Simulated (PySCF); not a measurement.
# How long does HSE06 take for C2H4BCl2?

C2H4BCl2 (SMILES C[CH]B(Cl)Cl) has 9 atoms, and is taken here as neutral and with spin multiplicity 2. A run at the HSE06/6-31+G* level (106 basis functions) needed 20 s in PySCF, on 1 thread of an Arm Neoverse N1. Every run below took under a minute.

Neighbour distances: B–Cl 1.76 Å, C–C 1.48 Å, B–C 1.52 Å, C–H 1.10 to 1.11 Å. Single points, run with PySCF 2.14.0 (with in-house routines). Settings: unrestricted; density fitting. Each run used 1 thread of an Arm Neoverse N1.
- B3LYP-D3(BJ) (def2-SVP, 98 functions): 6.9 s; energy −1023.60116 hartree, dipole 2.24 D
- HSE06 (6-31+G*, 106 functions): 20 s; energy −1023.49408 hartree, dipole 2.71 D
- M06-2X (def2-TZVP, 191 functions): 48 s; energy −1023.90129 hartree, dipole 2.58 D

No ratio to B3LYP-D3(BJ)/def2-SVP is drawn for HSE06/6-31+G* or M06-2X/def2-TZVP, since the runs differ in settings.

Each time is the wall time of a single run on a host shared with other jobs, which makes it rough. Results belong to these settings; their convergence is not shown here.
